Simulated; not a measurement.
# YRh3 at 2 levels of theory: results, times and hardware

The system is a periodic cell of composition YRh3. A relaxation of cell and atoms at the r²SCAN level (24 atoms, 6×6×2 k mesh) needed 3.7 min, on 4 threads of an Arm Neoverse V1. Every run below took under ten minutes.

Starting cell: 24 atoms, space group P6_3/mmc, edges of 5.229, 5.229 and 17.381 Å, angles of 90°, 90° and 120°, 17.15 Å³ per atom. Relaxations of cell and atoms, computed with an electronic-structure code. Settings: no spin polarisation.
- PBE (plane waves to 420 eV with PAW; 12×12×4 mesh): 9.0 min on 4 threads of an Intel Xeon Platinum 8259CL (Cascade Lake); relaxed volume 17.44 Å³/atom, no gap
- r²SCAN (plane waves to 500 eV with PAW; 6×6×2 mesh): 3.7 min on 4 threads of an Arm Neoverse V1; relaxed volume 17.10 Å³/atom, no gap

No ratio is drawn from the two times, since the runs differ in hardware and settings.

The r²SCAN run was launched with `dft run input.yaml --threads 4 --pin off --max-ram 8192MiB --backend cpu --events-out ev --progress --plain --runs-dir out`.

Times are wall-clock times, each measured once on a shared host, where other jobs can slow it. The times of the program are those of a development build of December 2026. The results hold for the settings shown, and need not be converged.
